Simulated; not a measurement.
# C4H6S3: results and run times by method

C4H6S3 (SMILES S=C1SCCCS1) has 13 atoms, and is taken here as neutral and with spin multiplicity 1. A run at the CCSD(T)/def2-TZVPP level (334 basis functions) finished in 16 s, on one NVIDIA H100 GPU and 2 threads of an AMD EPYC 7R13 (Zen 3).

Neighbour distances: C–S 1.64 to 1.81 Å, C–C 1.51 Å, C–H 1.09 to 1.10 Å. Single points, computed with an electronic-structure code. Each one ran with one NVIDIA H100 GPU and 2 threads of an AMD EPYC 7R13 (Zen 3).

| Method | Basis | Energy (hartree) | Correlation energy (hartree) | HOMO–LUMO gap (eV) | Dipole (D) | Wall time | Notes |
| --- | --- | --- | --- | --- | --- | --- | --- |
| LDA | def2-TZVPP (334 functions) | −1345.16976 | – | 2.65 | – | 2.4 s |  |
| revPBE-D4 | def2-TZVPP (334 functions) | −1350.49787 | – | 2.69 | – | 2.4 s |  |
| B97M-V | def2-TZVPP (334 functions) | −1350.41087 | – | 3.06 | – | 2.6 s |  |
| r²SCAN-D4 | def2-TZVPP (334 functions) | −1350.54012 | – | 2.96 | 6.00 | 3.2 s | also forces |
| BHLYP-D4 | def2-TZVPP (334 functions) | −1350.61011 | – | 6.52 | – | 2.0 s |  |
| HSE06-D4 | def2-TZVPP (334 functions) | −1350.08655 | – | 3.80 | – | 2.1 s |  |
| PBE0-D4 | def2-TZVPP (334 functions) | −1350.11803 | – | 4.57 | – | 2.1 s |  |
| PBE-QIDH | def2-TZVPP (334 functions) | −1349.82064 | – | – | – | 4.8 s | 19 frozen orbitals |
| MP2 | def2-QZVPP (618 functions) | −1348.94527 | −1.27778 | – | – | 6.5 s | 19 frozen orbitals |
| RPA@PBE | def2-TZVPP (334 functions) | −1349.48714 | −1.94854 | – | – | 3.6 s | 19 frozen orbitals |
| CCSD(T) | def2-TZVPP (334 functions) | −1348.93861 | −1.31152 | – | – | 16 s | 19 frozen orbitals |

No ratio to LDA/def2-TZVPP is drawn for the higher levels, because of different settings or a GPU on a shared host.

The CCSD(T)/def2-TZVPP run was launched with `dft run in.yaml --threads 2 --pin off --events-out ev --progress --plain --max-ram 31744MiB --backend cuda --devices 0, --max-vram 18GiB`.

Times are wall-clock times, each measured once on a shared host, where other jobs can slow it. Other jobs may have used the GPU too. The times of the program are those of a development build of December 2026. Unless noted, its times include a search for a lower state from other starts. The results hold for the settings shown, and need not be converged.
